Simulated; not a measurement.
# C2H4SnZn at 2 levels of theory: results, times and hardware

C2H4SnZn has 8 atoms, and is taken here as neutral and with spin multiplicity 3, which need not be its ground state. A run at the PBE0/def2-TZVPD level (217 basis functions) took 20 s, on 2 threads of an Arm Neoverse V1. Every run below took under a minute.

Neighbour distances: Zn–Sn 2.72 Å, Sn–C 2.29 Å, C–C 1.46 Å, C–H 1.09 to 1.10 Å. Single point, run with an electronic-structure code. Settings: def2-TZVPD (217 functions); unrestricted; core potential. PBE0 took 20 s on 2 threads of an Arm Neoverse V1. Result: energy −2071.93038 hartree.

Another geometry was used too. Neighbour distances: Zn–Sn 2.47 Å, Sn–C 2.24 Å, C–C 1.48 Å, C–H 1.08 Å. Single point, computed with an electronic-structure code. Settings: def2-SVP (105 functions); unrestricted; no search from other starts; core potential. r²SCAN-D4 took 5.7 s on 2 threads of an Arm Neoverse V1. Result: energy −2071.90509 hartree.

The PBE0/def2-TZVPD run was launched with `dft run input.yaml --threads 2 --pin off --max-ram 4350MiB --events-out events.jsonl --progress --plain --runs-dir runs`.

Times are wall-clock times, each measured once on a shared host, where other jobs can slow it. The program was a development build of December 2026, and later builds may differ in speed. Unless noted, its times include a search for a lower state from other starts. The results hold for the settings shown, and need not be converged.
